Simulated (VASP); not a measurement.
# Timings for CaH8O4Cl2: PBE and r²SCAN

The system is a periodic cell of composition CaH8O4Cl2. A run at the r²SCAN level (30 atoms, 4×4×3 k mesh) took 10 min in VASP, on one NVIDIA H100 GPU and 4 MPI ranks on an AMD EPYC 7R13 (Zen 3).

Cell: 30 atoms, space group P-1, edges of 6.367, 6.593 and 8.561 Å, angles of 93.5°, 97.8° and 110.6°, 11.03 Å³ per atom. Single points with forces, stress and field gradients, run with VASP 6.6.1. Settings: a 4×4×3 k mesh; no spin polarisation.
- PBE (plane waves to 520 eV with PAW (Ca_sv, Cl, H, O); symmetry off): 8.2 min on one NVIDIA H100 GPU and 1 MPI rank on an AMD EPYC 7R13 (Zen 3); gap 5.16 eV, pressure 0.4 GPa, largest force 0.101 eV/Å
- r²SCAN (plane waves to 580 eV with PAW (Ca_sv, Cl, H, O)): 10 min on one NVIDIA H100 GPU and 4 MPI ranks on an AMD EPYC 7R13 (Zen 3); gap 5.75 eV, pressure −1.9 GPa, largest force 0.429 eV/Å

No ratio is drawn from the two times, since the runs differ in hardware and settings. The time of r²SCAN includes a first step with PBE, which took 5.5 min. A busy host probably lengthened the runs of PBE and r²SCAN.

Each step of the r²SCAN run was launched with `mpirun -np 4 vasp_std > vasp.out`.

Each time is the wall time of a single run on a shared host, where other jobs can slow it. Other jobs may have used the GPU too. Gaps are read on the k mesh, which can miss the band edges. The results hold for the settings shown, and need not be converged.
